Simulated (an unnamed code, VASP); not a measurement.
# How long does r²SCAN take for Ti9C9?

The system is a slab of composition Ti9C9. A relaxation of the atoms at the r²SCAN+rVV10 level (18 atoms, 16×16×1 k mesh) finished in 3.7 min in the unnamed code, on 4 threads of an Intel Xeon 6975P-C (Granite Rapids).

Starting cell: 18 atoms, edges of 3.056, 3.056 and 31.286 Å, angles of 90°. Relaxation of the atoms, computed with the unnamed code. Further output: fields on a grid. Settings: plane waves to 500 eV with PAW (an earlier set); a 16×16×1 k mesh; no spin polarisation. r²SCAN+rVV10 took 3.7 min on 4 threads of an Intel Xeon 6975P-C (Granite Rapids). Result: no gap.

Another structure of this composition, at the start: 18 atoms, edges of 3.064, 3.064 and 31.332 Å, angles of 90°. Relaxation of the atoms, computed with VASP 6.6.1. Settings: plane waves to 520 eV with PAW (C, Ti_sv); a 9×9×1 k mesh; no spin polarisation; PBE. Result: no gap.

The r²SCAN+rVV10 run was launched with `dft run input.yaml --threads 4 --pin off --max-ram 10240MiB --backend cpu --events-out ev --progress --plain --runs-dir out`.

Each time is the wall time of a single run on a shared host, where other jobs can slow it. The times of the unnamed code are those of a development build of December 2026. Results belong to these settings; their convergence is not shown here.
